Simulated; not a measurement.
# Timings for CAlBCl: r²SCAN, CCSD(T) and more

CAlBCl (SMILES [Al][C+]=BCl) has 4 atoms, and is taken here with a charge of +1 and with spin multiplicity 3, which need not be its ground state. A run at the CCSD(T)/def2-TZVPP level (146 basis functions) needed 26 s, on 1 thread of an Arm Neoverse V2. Every run below took under a minute.

Neighbour distances: B–Cl 1.65 Å, Al–C 1.84 Å, B–C 1.41 Å. Single points, run with an electronic-structure code. Settings: unrestricted. Each run used 1 thread of an Arm Neoverse V2.
- PBE0 (def2-TZVPD, 163 functions; also forces): 10 s; energy −764.89981 hartree
- CCSD(T) (def2-TZVPP, 146 functions; 12 frozen orbitals): 26 s; energy −764.16251 hartree, correlation energy −0.46986 hartree

No cost ratio is given, since the runs differ in settings.

Another geometry was used too. Neighbour distances: B–Cl 1.59 Å, Al–C 1.91 Å, B–C 1.40 Å. Single point, run with an electronic-structure code. Settings: def2-SVP (64 functions); unrestricted; no search from other starts. r²SCAN-D4 took 5.1 s on 1 thread of an Arm Neoverse V2. Result: energy −764.84357 hartree.

The CCSD(T)/def2-TZVPP run was launched with `dft run input.yaml --threads 1 --pin off --max-ram 2610MiB --events-out events.jsonl --progress --plain --runs-dir runs`.

Times are wall-clock times, each measured once on a shared host, where other jobs can slow it. The times of the program are those of a development build of December 2026. Unless noted, its times include a search for a lower state from other starts. Results belong to these settings; their convergence is not shown here.
